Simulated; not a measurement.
# How long does CCSD(T) take for C3H10BGa?

C3H10BGa (SMILES B[CH2][GaH][CH2]C) has 15 atoms, and is taken here as neutral and with spin multiplicity 1. A run at the CCSD(T)/def2-SVP level (138 basis functions) took 17 s, on 2 threads of an Intel Xeon 6975P-C (Granite Rapids). Every run below took under a minute.

Neighbour distances include: Ga–C 1.97 to 2.02 Å, C–C 1.52 Å, B–C 1.52 Å, Ga–H 1.57 Å. Single points, run with an electronic-structure code. Hardware for each run: 2 threads of an Intel Xeon 6975P-C (Granite Rapids).

| Method | Basis | Energy (hartree) | Correlation energy (hartree) | Wall time | Notes |
| --- | --- | --- | --- | --- | --- |
| MP2 | def2-TZVPP (312 functions) | −2068.25887 | −0.87031 | 9.3 s | 13 frozen orbitals |
| CCSD(T) | def2-SVP (138 functions) | −2067.80234 | −0.81824 | 17 s | 13 frozen orbitals |

No cost ratio is given, since the runs differ in settings.

Another geometry was used too. Neighbour distances include: Ga–C 2.06 to 2.08 Å, C–C 1.53 Å, B–C 1.53 Å, Ga–H 1.61 Å. Single point, run with an electronic-structure code. Settings: def2-SVP (138 functions); no search from other starts. r²SCAN-D4 took 1.8 s on 2 threads of an Intel Xeon 6975P-C (Granite Rapids). Result: energy −2069.55041 hartree, HOMO–LUMO gap 4.13 eV.

The CCSD(T)/def2-SVP run was launched with `dft run input.yaml --threads 2 --pin off --max-ram 5220MiB --events-out events.jsonl --progress --plain --runs-dir runs`.

Each time is the wall time of a single run on a host shared with other jobs, which makes it rough. The program was a development build of December 2026, and later builds may differ in speed. Unless noted, its times include a search for a lower state from other starts. The results hold for the settings shown, and need not be converged.
